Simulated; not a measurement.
# GeSi2HF at 2 levels of theory: results, times and hardware

GeSi2HF (SMILES F[SiH]=[Si]=[Ge]) has 5 atoms, and is taken here as neutral and with spin multiplicity 3, which need not be its ground state. A run at the r²SCAN-D4/def2-SVP level (87 basis functions) needed 3.3 s, on 2 threads of an Intel Xeon Platinum 8375C (Ice Lake).

Neighbour distances: Ge–Si 2.22 Å, Si–Si 2.23 Å, Si–F 1.65 Å, Si–H 1.47 Å. Single points, computed with an electronic-structure code. Settings: unrestricted. Each run used 2 threads of an Intel Xeon Platinum 8375C (Ice Lake).

| Method | Basis | Energy (hartree) | Wall time | Notes |
| --- | --- | --- | --- | --- |
| r²SCAN-D4 | def2-SVP (87 functions) | −2755.74289 | 3.3 s | no search from other starts |
| HF | STO-3G (42 functions) | −2721.39699 | 3.3 s |  |

No ratio is drawn from the two times, since the runs differ in settings. ⟨S²⟩ of the unrestricted determinant reaches 2.51, against 2.00 for a pure spin state.

The r²SCAN-D4/def2-SVP run was launched with `dft run input.yaml --threads 2 --pin off --max-ram 4350MiB --events-out events.jsonl --progress --plain --runs-dir runs`.

Each time is the wall time of a single run on a shared host, where other jobs can slow it. The program was a development build of December 2026, and later builds may differ in speed. Unless noted, its times include a search for a lower state from other starts. The results hold for the settings shown, and need not be converged.
